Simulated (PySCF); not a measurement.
# Timings for C2H6Pb: BP86, PBE0 and more

C2H6Pb has 9 atoms, and is taken here as neutral and with spin multiplicity 1. A run at the PBE0 level (84 basis functions) finished in 3.4 s in PySCF, on 2 threads of an Intel Xeon 6975P-C (Granite Rapids), building on an earlier run.

Neighbour distances: Pb–C 2.31 Å, C–H 1.10 Å. Single points with forces, computed with PySCF 2.14.0. Settings: Pb def2-SVP with ECP60, C def2-SVP, H def2-SVP (84 functions); density fitting; started from an earlier run. Each one ran with 2 threads of an Intel Xeon 6975P-C (Granite Rapids).
- BP86: 3.9 s; energy −272.75111 hartree, HOMO–LUMO gap 2.02 eV, dipole 0.44 D
- M06-L: 5.5 s; energy −272.70960 hartree, HOMO–LUMO gap 2.43 eV, dipole 0.92 D
- HF: 0.80 s; energy −270.96149 hartree, HOMO–LUMO gap 8.53 eV, dipole 0.68 D
- PBE0: 3.4 s; energy −272.49719 hartree, HOMO–LUMO gap 3.73 eV, dipole 0.59 D

No ratio to BP86 is drawn for M06-L or PBE0, because of a start from an earlier run.

The PBE0 run was launched with `OMP_NUM_THREADS=2 python run.py`.

Each time is the wall time of a single run on a host shared with other jobs, which makes it rough. The results hold for the settings shown, and need not be converged.
